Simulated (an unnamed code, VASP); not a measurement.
# The cost of calculations on Cu9Br3Cl6

The system is an interface cell of composition Cu9Br3Cl6. A run at the HSE06 level (18 atoms, 4×4×1 k mesh) finished in 8.7 s in the unnamed code, on one NVIDIA GB200 GPU and 8 threads of an Arm Neoverse V2.

Cell: 18 atoms, edges of 3.740, 3.740 and 28.584 Å, angles of 90°, 90° and 120°. Single point with forces, populations and analysis of states, computed with the unnamed code. Settings: plane waves to 420 eV with PAW; a 4×4×1 k mesh; no spin polarisation. HSE06 took 8.7 s on one NVIDIA GB200 GPU and 8 threads of an Arm Neoverse V2. Result: gap 2.10 eV, largest force 0.081 eV/Å.

The cell is the same as above. Single point with forces and stress, run with VASP 6.6.1. Settings: plane waves to 520 eV with PAW (Br, Cl, Cu); a 6×6×1 k mesh; no spin polarisation; PBEsol. Result: gap 0.38 eV, largest force 0.027 eV/Å.

The HSE06 run was launched with `dft run in.yaml --threads 8 --pin off --max-ram 118750MiB --runs-dir r --events-out ev --progress --plain --backend cuda --devices 0, --max-vram 170GiB`.

Times are wall-clock times, each measured once on a host shared with other jobs, which makes it rough. Other jobs may have used the GPU too. The times of the unnamed code are those of a development build of December 2026. Gaps lie between the cell's highest filled and lowest empty level on the k mesh. The results hold for the settings shown, and need not be converged.
